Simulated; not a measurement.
# C3H5FS2: results and run times by method

C3H5FS2 (SMILES FC1CSCS1) has 11 atoms, and is taken here as neutral and with spin multiplicity 1. A run at the CCSD(T)/def2-SVP level (117 basis functions) took 14 s, on 2 threads of an Intel Xeon. Every run below took under a minute.

Neighbour distances: C–S 1.82 to 1.85 Å, C–F 1.38 Å, C–C 1.52 Å, C–H 1.10 Å. Single points, run with an electronic-structure code. Hardware for each run: 2 threads of an Intel Xeon.
- MP2 (def2-TZVPP, 278 functions; 14 frozen orbitals): 11 s; energy −1012.21143 hartree, correlation energy −1.09995 hartree
- CCSD(T) (def2-SVP, 117 functions; 14 frozen orbitals): 14 s; energy −1011.51408 hartree, correlation energy −0.94077 hartree

No cost ratio is given, since the runs differ in settings.

Another geometry was used too. Neighbour distances: C–S 1.81 to 1.84 Å, C–F 1.37 Å, C–C 1.52 Å, C–H 1.09 Å. Single point, computed with an electronic-structure code. Settings: def2-SVP (117 functions); no search from other starts. r²SCAN-D4 took 2.1 s on 2 threads of an Intel Xeon. Result: energy −1012.96521 hartree.

The CCSD(T)/def2-SVP run was launched with `dft run input.yaml --threads 2 --pin off --max-ram 4350MiB --events-out events.jsonl --progress --plain --runs-dir runs`.

Times are wall-clock times, each measured once on a shared host, where other jobs can slow it. The times of the program are those of a development build of December 2026. Unless noted, its times include a search for a lower state from other starts. The results hold for the settings shown, and need not be converged.
